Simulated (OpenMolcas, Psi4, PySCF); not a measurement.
# PBE and CCSD(T) for NHO3

NHO3 has 5 atoms, and is taken here with a charge of +1 and with spin multiplicity 2. A run at the CCSD(T)/6-311+G** level (94 basis functions) finished in PySCF, on 1 thread of an Arm Neoverse V1.

Neighbour distances: O–O 1.40 Å, N–O 1.18 to 1.35 Å, O–H 0.98 Å. Single points, computed with Psi4 1.11. Settings: 6-311+G** (94 functions); unrestricted.

| Method | Energy (hartree) | Correlation energy (hartree) | Wall time | Hardware | Notes |
| --- | --- | --- | --- | --- | --- |
| PBE | −280.23711 | – | 61 s | 1 thread, Intel Xeon Platinum 8259CL (Cascade Lake) | also forces |
| M06-L | −280.46174 | – | 93 s | 1 thread, Intel Xeon Platinum 8259CL (Cascade Lake) | also forces |
| r²SCAN | −280.36330 | – | 85 s | 1 thread, Intel Xeon Platinum 8259CL (Cascade Lake) |  |
| HF | −279.05110 | – | 11 s | 1 thread, Intel Xeon 6975P-C (Granite Rapids) | also forces |
| B3LYP | −280.47337 | – | 36 s | 1 thread, Intel Xeon Platinum 8259CL (Cascade Lake) |  |
| PBE0 | −280.17952 | – | 47 s | 1 thread, Intel Xeon Platinum 8259CL (Cascade Lake) | also forces |
| ωB97M-V | −280.39804 | – | 91 s | 1 thread, AMD EPYC 9B45 (Zen 5) |  |
| B2PLYP | −280.25772 | – | 19 s | 1 thread, AMD EPYC 9B45 (Zen 5) | 4 frozen orbitals; density fitting for correlation |
| MP2 | −279.79859 | −0.74749 | 9.9 s | 1 thread, Intel Xeon 6975P-C (Granite Rapids) | 4 frozen orbitals |
| MP3 | −279.79121 | −0.74011 | 14 s | 1 thread, Intel Xeon 6975P-C (Granite Rapids) | 4 frozen orbitals |
| CCSD | −279.82389 | −0.77279 | 2.9 min | 1 thread, Intel Xeon Platinum 8259CL (Cascade Lake) | 4 frozen orbitals |

On like hardware and at like settings, PBE0 took about 0.50 times as long as M06-L. A ratio under one can come from fewer iterations or a quieter host. No ratio to M06-L is drawn for the other higher levels, since the runs differ in hardware or settings. MP2 gives 97 % of the correlation energy of CCSD. The T1 diagnostic reaches 0.069, so coupled cluster is less dependable here than usual.

The geometry is the same as above. Single points, run with PySCF 2.14.0. Settings: 6-311+G** (94 functions); unrestricted. Each one ran with 1 thread of an Arm Neoverse V1.

| Method | Energy (hartree) | Correlation energy (hartree) | Notes |
| --- | --- | --- | --- |
| PBE | −280.23711 | – |  |
| r²SCAN | −280.36331 | – |  |
| B3LYP | −280.47337 | – |  |
| B2PLYP | −280.25772 | – | 4 frozen orbitals |
| CCSD(T) | −279.86266 | −0.81156 | 4 frozen orbitals |

The T1 diagnostic reaches 0.049, so coupled cluster is less dependable here than usual.

The geometry is the same as above. Single points, computed with OpenMolcas 26.06. Settings: 6-311+G** (94 functions); unrestricted. Hardware for each run: 1 thread of an Arm Neoverse V1.

| Method | Energy (hartree) |
| --- | --- |
| PBE | −280.23711 |
| r²SCAN | −280.36452 |
| HF | −279.06688 |
| B3LYP | −280.48214 |

⟨S²⟩ of the unrestricted determinant reaches 0.99, against 0.75 for a pure spin state.

The CCSD(T) run was launched with `OMP_NUM_THREADS=1 python input.py`.

Times are wall-clock times, each measured once on a host shared with other jobs, which makes it rough. Results belong to these settings; their convergence is not shown here.
